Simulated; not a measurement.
# What PBE and CCSD(T) cost for BHOBr

BHOBr has 4 atoms, and is taken here with a charge of +1 and with spin multiplicity 1. A run at the CCSD(T)/def2-TZVPP level (124 basis functions) took 8.5 s, on 2 threads of an Arm Neoverse N1. Every run below took under ten seconds.

Neighbour distances: B–Br 1.77 Å, B–O 1.25 Å, O–H 0.97 Å. Single points, run with an electronic-structure code. Settings: def2-TZVPP (124 functions). Each run used 2 threads of an Arm Neoverse N1.
- PBE-D4: 1.6 s; energy −2674.12761 hartree
- r²SCAN-D4: 3.4 s; energy −2674.56186 hartree
- B3LYP-D4: 2.2 s; energy −2674.66387 hartree
- PBE0-D4: 1.9 s; energy −2674.21705 hartree, HOMO–LUMO gap 8.62 eV
- ωB97M-V: 7.5 s; energy −2674.45659 hartree
- CCSD(T) (11 frozen orbitals): 8.5 s; energy −2672.98460 hartree, correlation energy −0.61188 hartree

On like hardware and at like settings, r²SCAN-D4 took about 2.2 times as long as PBE-D4, ωB97M-V about 4.8 times and CCSD(T) about 5.5 times.

The CCSD(T) run was launched with `dft run in.yaml --threads 2 --pin off --events-out ev --progress --plain --max-ram 4352MiB`.

Times are wall-clock times, each measured once on a shared host, where other jobs can slow it. The times of the program are those of a development build of December 2026. Unless noted, its times include a search for a lower state from other starts. The results hold for the settings shown, and need not be converged.
